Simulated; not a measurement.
# What PBE and CCSD(T) cost for CH3FSSn

CH3FSSn (SMILES C[S][Sn][F]) has 7 atoms, and is taken here as neutral and with spin multiplicity 3, which need not be its ground state. A run at the CCSD(T)/def2-SVP level (87 basis functions) took 2.0 min, on 1 thread of an Arm Neoverse V2. Every run below took under five minutes.

Neighbour distances: Sn–S 2.41 Å, Sn–F 1.96 Å, C–S 1.82 Å, C–H 1.09 Å. Single points, computed with an electronic-structure code. Settings: def2-SVP (87 functions); unrestricted; core potential. Each one ran with 1 thread of an Arm Neoverse V2.

| Method | Energy (hartree) | Correlation energy (hartree) | Wall time | Notes |
| --- | --- | --- | --- | --- |
| BLYP | −751.88645 | – | 31 s |  |
| PBE | −751.65227 | – | 23 s |  |
| r²SCAN | −751.96381 | – | 50 s |  |
| HF | −749.67548 | – | 11 s |  |
| B3LYP | −752.06218 | – | 35 s |  |
| PBE0 | −751.69776 | – | 28 s |  |
| ωB97M-V | −751.85008 | – | 3.7 min |  |
| B2PLYP | −751.43435 | – | 31 s | 11 frozen orbitals |
| MP2 | −750.20811 | −0.53264 | 9.6 s | 11 frozen orbitals |
| CCSD(T) | −750.26225 | −0.58677 | 2.0 min | 11 frozen orbitals |

No ratio to PBE is drawn for the higher levels, because of different settings or searches for a lower state. MP2 gives 91 % of the correlation energy of CCSD(T).

The CCSD(T) run was launched with `dft run run.yaml --threads 1 --pin off --max-ram 2610MiB --events-out events.jsonl --progress --plain --runs-dir runs`.

Each time is the wall time of a single run on a host shared with other jobs, which makes it rough. The program was a development build of December 2026, and later builds may differ in speed. Unless noted, its times include a search for a lower state from other starts. Results belong to these settings; their convergence is not shown here.
